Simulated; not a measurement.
# What PBE and CCSD(T) cost for CH8AsBSi

CH8AsBSi (SMILES B[AsH]C[SiH3]) has 12 atoms, and is taken here as neutral and with spin multiplicity 1. A run at the CCSD(T)/def2-TZVPP level (264 basis functions) took 2.7 min, on 4 threads of an Arm Neoverse V2. Every run below took under five minutes.

Neighbour distances include: C–As 1.97 Å, B–As 1.97 Å, Si–C 1.87 Å, As–H 1.52 Å. Single points, computed with an electronic-structure code. Each run used 4 threads of an Arm Neoverse V2.

| Method | Basis | Energy (hartree) | Correlation energy (hartree) | HOMO–LUMO gap (eV) | Dipole (D) | Wall time | Notes |
| --- | --- | --- | --- | --- | --- | --- | --- |
| PBE-D4 | def2-TZVPP (264 functions) | −2592.54285 | – | 3.11 | 1.03 | 2.4 s | also forces |
| r²SCAN-D4 | def2-TZVPP (264 functions) | −2593.05590 | – | 3.58 | 0.94 | 4.5 s | also forces |
| B3LYP-D4 | def2-TZVPP (264 functions) | −2593.22977 | – | 4.61 | 0.89 | 4.7 s | also forces |
| PBE0-D4 | def2-TZVPP (264 functions) | −2592.65743 | – | 4.98 | – | 3.0 s |  |
| ωB97X-V | def2-TZVPP (264 functions) | −2592.86909 | – | 9.24 | – | 8.0 s |  |
| B2PLYP | def2-TZVPP (264 functions) | −2592.56959 | – | – | – | 5.5 s | 16 frozen orbitals |
| MP2 | def2-QZVPP (513 functions) | −2591.39964 | −0.99368 | – | – | 23 s | 16 frozen orbitals |
| CCSD(T) | def2-TZVPP (264 functions) | −2591.11495 | −0.76631 | – | – | 2.7 min | 16 frozen orbitals |

With matching settings and hardware, r²SCAN-D4/def2-TZVPP took about 1.9 times as long as PBE-D4/def2-TZVPP, and B3LYP-D4/def2-TZVPP about 1.9 times. No ratio to PBE-D4/def2-TZVPP is drawn for the other higher levels, since the runs differ in settings.

The CCSD(T)/def2-TZVPP run was launched with `dft run in.yaml --threads 4 --pin off --events-out ev --progress --plain --max-ram 10444MiB`.

Times are wall-clock times, each measured once on a host shared with other jobs, which makes it rough. The times of the program are those of a development build of December 2026. Unless noted, its times include a search for a lower state from other starts. Results belong to these settings; their convergence is not shown here.
